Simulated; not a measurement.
# Timings for Al3BiAs2: PBE, HSE06 and more

The system is a crystal of composition Al3BiAs2. A run at the HSE06 level (6 atoms, 6×6×2 k mesh) needed 59 s, on 4 threads of an Arm Neoverse V2. Every run below took under five minutes.

Cell: 6 atoms, space group P3m1, edges of 4.170, 4.170 and 10.250 Å, angles of 90°, 90° and 120°, 25.72 Å³ per atom. Single points with forces and stress, computed with an electronic-structure code. Settings: a 6×6×2 k mesh; no spin polarisation.

| Method | Basis | Gap (eV) | Pressure (GPa) | Largest force (eV/Å) | Wall time | Hardware |
| --- | --- | --- | --- | --- | --- | --- |
| PBE | PAW, 420 eV | none | 1.8 | 0.108 | 1.9 s | 4 threads, Arm Neoverse V2 |
| r²SCAN | PAW, 500 eV | 0.42 | 0.0 | 0.000 | 8.8 s | 2 threads, Arm Neoverse V2 |
| HSE06 | PAW, 420 eV | 0.61 | −0.1 | 0.047 | 59 s | 4 threads, Arm Neoverse V2 |

With matching settings and hardware, HSE06 took about 31 times as long as PBE. No ratio to PBE is drawn for r²SCAN, since the runs differ in hardware and settings. HSE06 gives a gap of 0.61 eV where PBE gives none.

The HSE06 run was launched with `dft run input.yaml --threads 4 --pin off --max-ram 4608MiB --backend cpu --events-out ev --progress --plain --runs-dir out`.

Times are wall-clock times, each measured once on a shared host, where other jobs can slow it. The program was a development build of December 2026, and later builds may differ in speed. Gaps are read on the k mesh, which can miss the band edges. Results belong to these settings; their convergence is not shown here.
